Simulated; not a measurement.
Timings for CH2Si: PBE, CCSDT(Q) and more

CH2Si has 4 atoms, and is taken here as neutral and with spin multiplicity 5, which need not be its ground state. A run at the CCSDT(Q)/cc-pVTZ level (92 basis functions) finished in 18 s, on one NVIDIA H100 GPU and 2 threads of an AMD EPYC 7R13 (Zen 3). Every run below took under a minute.

Neighbour distances: Si–C 1.82 Å, Si–H 1.49 Å. Single points, run with an electronic-structure code.

Method    Basis                       Energy (hartree)  Correlation energy (hartree)  Wall time  Hardware                                            Notes
PBE       cc-pVTZ (92 functions)      −328.30869        –                             10 s       1 × NVIDIA H100 + 2 threads, AMD EPYC 7R13 (Zen 3)  unrestricted
r²SCAN    cc-pVTZ (92 functions)      −328.47838        –                             10 s       1 × NVIDIA H100 + 2 threads, AMD EPYC 7R13 (Zen 3)  unrestricted
HF        cc-pVTZ (92 functions)      −327.76674        –                             0.55 s     1 thread, AMD EPYC 7R13 (Zen 3)                     unrestricted
B3LYP     cc-pVTZ (92 functions)      −328.53425        –                             7.5 s      1 × NVIDIA H100 + 2 threads, AMD EPYC 7R13 (Zen 3)  unrestricted
PBE0      cc-pVTZ (92 functions)      −328.34696        –                             8.5 s      1 × NVIDIA H100 + 2 threads, AMD EPYC 7R13 (Zen 3)  unrestricted
ωB97M-V   cc-pVTZ (92 functions)      −328.46801        –                             7.5 s      1 × NVIDIA H100 + 2 threads, AMD EPYC 7R13 (Zen 3)  unrestricted
PBE-QIDH  cc-pVTZ (92 functions)      −328.25196        –                             7.0 s      1 × NVIDIA H100 + 2 threads, AMD EPYC 7R13 (Zen 3)  6 frozen orbitals; unrestricted
RPA@PBE   cc-pVTZ (92 functions)      −328.12874        −0.38575                      7.0 s      1 × NVIDIA H100 + 2 threads, AMD EPYC 7R13 (Zen 3)  6 frozen orbitals; unrestricted
CCSD(T)   cc-pVTZ (92 functions)      −327.98461        −0.21786                      11 s       1 × NVIDIA H100 + 2 threads, AMD EPYC 7R13 (Zen 3)  6 frozen orbitals; unrestricted
CCSD(T)   def2-QZVPP (187 functions)  −328.00528        −0.22969                      16 s       4 threads, Arm Neoverse V1                          6 frozen orbitals; unrestricted
CCSDT(Q)  cc-pVTZ (92 functions)      −327.98626        −0.21951                      18 s       1 × NVIDIA H100 + 2 threads, AMD EPYC 7R13 (Zen 3)  6 frozen orbitals; unrestricted
CCSDTQ    6-31G (26 functions)        −327.77706        −0.09675                      13 s       1 × NVIDIA H100 + 2 threads, AMD EPYC 7R13 (Zen 3)  6 frozen orbitals; unrestricted
full CI   6-31G (26 functions)        −327.77702        –                             24 s       1 × NVIDIA H100 + 2 threads, AMD EPYC 7R13 (Zen 3)  6 frozen orbitals; restricted open-shell

No ratio to PBE/cc-pVTZ is drawn for the higher levels, because of different hardware or settings or searches for a lower state. CCSDT(Q)/cc-pVTZ lies 1.65 millihartree below CCSD(T)/cc-pVTZ.

The CCSDT(Q)/cc-pVTZ run was launched with:
    dft run in.yaml --threads 2 --pin off --events-out ev --progress --plain --max-ram 24576MiB --backend cuda --devices 0, --max-vram 18GiB

Each time is the wall time of a single run on a host shared with other jobs, which makes it rough. Other jobs may have used the GPU too. The program was a development build of December 2026, and later builds may differ in speed. Unless noted, its times include a search for a lower state from other starts. The results hold for the settings shown, and need not be converged.
